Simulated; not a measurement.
# What PBE and r²SCAN cost for Sc2Mo4Al3C3

The system is a periodic cell of composition Sc2Mo4Al3C3. A run at the r²SCAN level (24 atoms, 7×7×3 k mesh) needed 2.6 min, on 2 threads of an Arm Neoverse V1. Every run below took under five minutes.

Cell: 24 atoms, space group Cmcm, edges of 5.435, 5.435 and 13.548 Å, angles of 90°, 90° and 59.5°, 14.37 Å³ per atom. Single points with forces, stress, populations and field gradients, run with an electronic-structure code. Settings: a 7×7×3 k mesh; no spin polarisation. Hardware for each run: 2 threads of an Arm Neoverse V1.

| Method | Basis | Gap (eV) | Pressure (GPa) | Largest force (eV/Å) | Wall time | Notes |
| --- | --- | --- | --- | --- | --- | --- |
| PBE | PAW, 420 eV | none | −1.1 | 0.149 | 70 s |  |
| r²SCAN | PAW, 500 eV | none | −2.7 | 0.228 | 2.6 min | also fields on a grid |

No ratio is drawn from the two times, since the runs differ in settings.

The r²SCAN run was launched with `dft run input.yaml --threads 2 --pin off --max-ram 5120MiB --backend cpu --events-out ev --progress --plain --runs-dir out`.

Times are wall-clock times, each measured once on a host shared with other jobs, which makes it rough. The program was a development build of December 2026, and later builds may differ in speed. Results belong to these settings; their convergence is not shown here.
